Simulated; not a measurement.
# The cost of calculations on Si2H8O

Si2H8O has 11 atoms, and is taken here as neutral and with spin multiplicity 1. A run at the CCSD(T)/def2-TZVPP level (227 basis functions) finished in 63 s, on 4 threads of an Arm Neoverse V1. Every run below took under five minutes.

Neighbour distances: Si–Si 2.77 Å, Si–O 1.84 Å, Si–H 1.48 to 1.50 Å, O–H 0.97 to 1.06 Å. The geometry comes from a search for a transition state. Single points, run with an electronic-structure code. Hardware for each run: 4 threads of an Arm Neoverse V1.

| Method | Basis | Energy (hartree) | Correlation energy (hartree) | HOMO–LUMO gap (eV) | Wall time | Notes |
| --- | --- | --- | --- | --- | --- | --- |
| BLYP-D4 | def2-TZVPP (227 functions) | −658.97240 | – | – | 1.6 s |  |
| PBE-D4 | def2-TZVPP (227 functions) | −658.60634 | – | – | 1.6 s |  |
| B97M-V | def2-TZVPP (227 functions) | −658.81807 | – | – | 7.0 s |  |
| r²SCAN-D4 | def2-TZVPP (227 functions) | −658.89848 | – | – | 3.2 s |  |
| HF | STO-3G (31 functions) | −649.52644 | – | – | 0.10 s |  |
| B3LYP-D4 | def2-TZVPP (227 functions) | −659.05570 | – | – | 2.2 s |  |
| PBE0-D4 | def2-TZVPP (227 functions) | −658.66498 | – | 5.82 | 2.8 s |  |
| ωB97M-V | def2-TZVPP (227 functions) | −658.89463 | – | – | 7.5 s |  |
| PBE-QIDH | def2-TZVPP (227 functions) | −658.47593 | – | – | 4.8 s | 11 frozen orbitals |
| MP2 | def2-QZVPP (437 functions) | −657.95108 | −0.59276 | – | 26 s | 11 frozen orbitals |
| RPA@PBE | def2-TZVPP (227 functions) | −658.27714 | −0.99220 | – | 4.2 s | 11 frozen orbitals |
| CCSD(T) | def2-TZVPP (227 functions) | −657.95988 | −0.62369 | – | 63 s | 11 frozen orbitals |

At the same numerical settings on the same kind of machine, PBE-QIDH/def2-TZVPP took about 2.9 times as long as PBE-D4/def2-TZVPP, RPA@PBE/def2-TZVPP about 2.6 times and CCSD(T)/def2-TZVPP about 38 times. No ratio to PBE-D4/def2-TZVPP is drawn for MP2/def2-QZVPP, since the runs differ in settings.

The CCSD(T)/def2-TZVPP run was launched with `dft run in.yaml --threads 4 --pin off --events-out ev --progress --plain --max-ram 9574MiB`.

Each time is the wall time of a single run on a shared host, where other jobs can slow it. The program was a development build of December 2026, and later builds may differ in speed. Unless noted, its times include a search for a lower state from other starts. The results hold for the settings shown, and need not be converged.
